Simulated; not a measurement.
# Timings for C3H8AlNO: HF and r²SCAN

C3H8AlNO (SMILES C[O+]([AlH3-])CC#N) has 14 atoms, and is taken here as neutral and with spin multiplicity 1. A run at the r²SCAN-D4/def2-SVP level (128 basis functions) finished in 2.6 s, on 2 threads of an Intel Xeon Platinum 8259CL (Cascade Lake). Every run below took under ten seconds.

Neighbour distances include: Al–O 1.89 Å, C–O 1.41 Å, C–N 1.14 Å, C–C 1.45 Å. Single points, computed with an electronic-structure code. Hardware for each run: 2 threads of an Intel Xeon Platinum 8259CL (Cascade Lake).

| Method | Basis | Energy (hartree) | Wall time | Notes |
| --- | --- | --- | --- | --- |
| r²SCAN-D4 | def2-SVP (128 functions) | −491.04182 | 2.6 s | no search from other starts |
| HF | STO-3G (42 functions) | −483.43269 | 0.38 s |  |

No cost ratio is given, since the runs differ in settings.

The r²SCAN-D4/def2-SVP run was launched with `dft run input.yaml --threads 2 --pin off --max-ram 4350MiB --events-out events.jsonl --progress --plain --runs-dir runs`.

Each time is the wall time of a single run on a host shared with other jobs, which makes it rough. The times of the program are those of a development build of December 2026. Unless noted, its times include a search for a lower state from other starts. The results hold for the settings shown, and need not be converged.
